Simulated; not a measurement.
# What HF and r²SCAN cost for Si2H2OClF

Si2H2OClF has 7 atoms, and is taken here with a charge of +1 and with spin multiplicity 2. A run at the r²SCAN-D4/def2-SVP level (92 basis functions) finished in 3.3 s, on 2 threads of an Intel Xeon Platinum 8259CL (Cascade Lake). Every run below took under ten seconds.

Neighbour distances include: Si–Cl 1.96 Å, Si–Si 2.39 Å, Si–F 1.59 Å, Si–O 1.59 Å. Single points, run with an electronic-structure code. Settings: unrestricted. Each run used 2 threads of an Intel Xeon Platinum 8259CL (Cascade Lake).
- r²SCAN-D4 (def2-SVP, 92 functions; no search from other starts): 3.3 s; energy −1214.62339 hartree
- HF (STO-3G, 39 functions): 0.40 s; energy −1198.66437 hartree

No ratio is drawn from the two times, since the runs differ in settings.

The r²SCAN-D4/def2-SVP run was launched with `dft run input.yaml --threads 2 --pin off --max-ram 4350MiB --events-out events.jsonl --progress --plain --runs-dir runs`.

Times are wall-clock times, each measured once on a shared host, where other jobs can slow it. The program was a development build of December 2026, and later builds may differ in speed. Unless noted, its times include a search for a lower state from other starts. Results belong to these settings; their convergence is not shown here.
